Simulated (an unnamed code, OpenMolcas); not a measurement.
# Timings for CH3BN2: PBE, CCSD(T) and more

CH3BN2 (SMILES N=C1BN1) has 7 atoms, and is taken here as neutral and with spin multiplicity 1. A run at the CCSD(T)/def2-TZVPP level (166 basis functions) took 25 s in the unnamed code, on 2 threads of an Intel Xeon Platinum 8259CL (Cascade Lake).

Neighbour distances include: C–N 1.26 to 1.41 Å, B–N 1.38 Å, B–C 1.51 Å, N–H 1.01 to 1.02 Å. Single points, computed with the unnamed code. Hardware for each run: 2 threads of an Intel Xeon Platinum 8259CL (Cascade Lake).

| Method | Basis | Energy (hartree) | Correlation energy (hartree) | HOMO–LUMO gap (eV) | Dipole (D) | Wall time | Notes |
| --- | --- | --- | --- | --- | --- | --- | --- |
| LDA | def2-TZVPP (166 functions) | −172.75808 | – | 3.75 | – | 1.2 s |  |
| revPBE-D4 | def2-TZVPP (166 functions) | −174.25408 | – | 3.98 | – | 2.3 s |  |
| B97M-V | def2-TZVPP (166 functions) | −174.27854 | – | 4.69 | – | 7.5 s |  |
| r²SCAN-D4 | def2-TZVPP (166 functions) | −174.18416 | – | 4.50 | 3.69 | 4.2 s | also forces |
| HSE06-D4 | def2-TZVPP (166 functions) | −174.06886 | – | 5.56 | – | 3.0 s |  |
| PBE0-D4 | def2-TZVPP (166 functions) | −174.07842 | – | 6.35 | – | 3.1 s |  |
| r²SCANh-D4 | def2-TZVPP (166 functions) | −174.17390 | – | 5.39 | – | 3.5 s |  |
| PBE-QIDH | def2-TZVPP (166 functions) | −174.04167 | – | – | – | 6.5 s | 4 frozen orbitals |
| MP2 | def2-QZVPP (318 functions) | −173.91716 | −0.69623 | – | – | 16 s | 4 frozen orbitals |
| RPA@PBE | def2-TZVPP (166 functions) | −174.20918 | −1.03611 | – | – | 4.9 s | 4 frozen orbitals |
| CCSD(T) | def2-TZVPP (166 functions) | −173.91310 | −0.70015 | – | – | 25 s | 4 frozen orbitals |

At the same numerical settings on the same kind of machine, PBE-QIDH/def2-TZVPP took about 5.2 times as long as LDA/def2-TZVPP, RPA@PBE/def2-TZVPP about 3.9 times and CCSD(T)/def2-TZVPP about 20 times. No ratio to LDA/def2-TZVPP is drawn for r²SCAN-D4/def2-TZVPP or MP2/def2-QZVPP, since the runs differ in settings.

Another geometry was used too. Neighbour distances include: C–N 1.24 to 1.41 Å, B–N 1.38 Å, B–C 1.50 Å, N–H 1.01 to 1.02 Å. Single points, computed with OpenMolcas 26.06. Each run used 1 thread of an Arm Neoverse V2.

| Method | Basis | Energy (hartree) | Correlation energy (hartree) | HOMO–LUMO gap (eV) | Dipole (D) | Notes |
| --- | --- | --- | --- | --- | --- | --- |
| PBE | 6-31G* (62 functions) | −173.98679 | – | 3.83 | 3.53 | also forces |
| B3LYP | 6-31G* (62 functions) | −174.20744 | – | 5.86 | 3.56 | also forces |
| CCSD(T) | MIDI (42 functions) | −172.46985 | −0.38822 | – | – | 4 frozen orbitals; Cholesky decomposition |

On like hardware and at like settings, B3LYP/6-31G* took about as long as PBE/6-31G*. No ratio to PBE/6-31G* is drawn for CCSD(T)/MIDI, since the runs differ in settings.

The CCSD(T)/def2-TZVPP run was launched with `dft run in.yaml --threads 2 --pin off --events-out ev --progress --plain --max-ram 4352MiB`.

Times are wall-clock times, each measured once on a host shared with other jobs, which makes it rough. The times of the unnamed code are those of a development build of December 2026. Unless noted, its times include a search for a lower state from other starts. The results hold for the settings shown, and need not be converged.
